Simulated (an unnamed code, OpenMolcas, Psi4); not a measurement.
How long does CCSD(T) take for GaHOCl2?

GaHOCl2 has 5 atoms, and is taken here with a charge of +1 and with spin multiplicity 2. A run at the CCSD(T)/def2-SVP level (87 basis functions) took 2.3 min in the unnamed code, on 1 thread of an Arm Neoverse V2.

Neighbour distances: Ga–Cl 2.11 to 2.12 Å, Ga–O 1.76 Å, O–H 0.96 Å. Single points, computed with the unnamed code. Settings: def2-SVP (87 functions); unrestricted. Hardware for each run: 1 thread of an Arm Neoverse V2.

Method   Energy (hartree)  Correlation energy (hartree)  Wall time  Notes
PBE      −2919.47842       –                             41 s
SVWN5    −2913.70484       –                             15 s
r²SCAN   −2920.11780       –                             91 s
HF       −2916.85259       –                             26 s
B3LYP    −2920.28265       –                             49 s
HSE06    −2919.55340       –                             53 s
PBE0     −2919.57075       –                             30 s
B2PLYP   −2919.46642       –                             85 s       20 frozen orbitals
MP2      −2917.45797       −0.60538                      34 s       20 frozen orbitals
RPA@PBE  −2917.80422       −1.06303                      68 s       20 frozen orbitals
CCSD(T)  −2917.50567       −0.65307                      2.3 min    20 frozen orbitals

No ratio to PBE is drawn for the higher levels, because of different settings or searches for a lower state. MP2 gives 93 % of the correlation energy of CCSD(T).

The geometry is the same as above. Single points, run with Psi4 1.11. Settings: def2-SVP (87 functions); unrestricted.

Method      Energy (hartree)  Correlation energy (hartree)  Hardware                                               Notes
SVWN5       −2913.70484       –                             1 thread, Intel Xeon Platinum 8488C (Sapphire Rapids)  also forces
r²SCAN      −2920.11758       –                             1 thread, Intel Xeon Platinum 8488C (Sapphire Rapids)
HF          −2916.81803       –                             1 thread, Intel Xeon Platinum 8259CL (Cascade Lake)    also forces
ωB97M-V     −2920.02644       –                             1 thread, AMD EPYC 7R43 (Zen 3)
DSD-PBEP86  −2918.56657       –                             1 thread, Intel Xeon 6975P-C (Granite Rapids)          20 frozen orbitals; density fitting for correlation
MP2         −2917.47067       −0.65264                      1 thread, Intel Xeon Platinum 8259CL (Cascade Lake)    20 frozen orbitals
MP3         −2917.47440       −0.65637                      1 thread, Intel Xeon 6975P-C (Granite Rapids)          20 frozen orbitals
CCSD        −2917.49100       −0.67297                      1 thread, Intel Xeon Platinum 8259CL (Cascade Lake)    20 frozen orbitals

MP2 gives 97 % of the correlation energy of CCSD.

The geometry is the same as above. Single points, run with OpenMolcas 26.06. Settings: def2-SVP (87 functions). Each run used 1 thread of an AMD EPYC 7R43 (Zen 3).

Method   Energy (hartree)  Notes
PBE      −2919.47842       unrestricted
r²SCAN   −2920.11282       unrestricted
HF       −2916.85259       unrestricted
B3LYP    −2920.28265       unrestricted
CCSD(T)  −2917.50572       20 frozen orbitals; restricted open-shell

The CCSD(T) (unnamed code) run was launched with:
    dft run molecule.yaml --threads 1 --pin off --max-ram 3480MiB --events-out events.jsonl --progress --plain --runs-dir runs

Times are wall-clock times, each measured once on a host shared with other jobs, which makes it rough. The times of the unnamed code are those of a development build of December 2026. Unless noted, its times include a search for a lower state from other starts. Results belong to these settings; their convergence is not shown here.
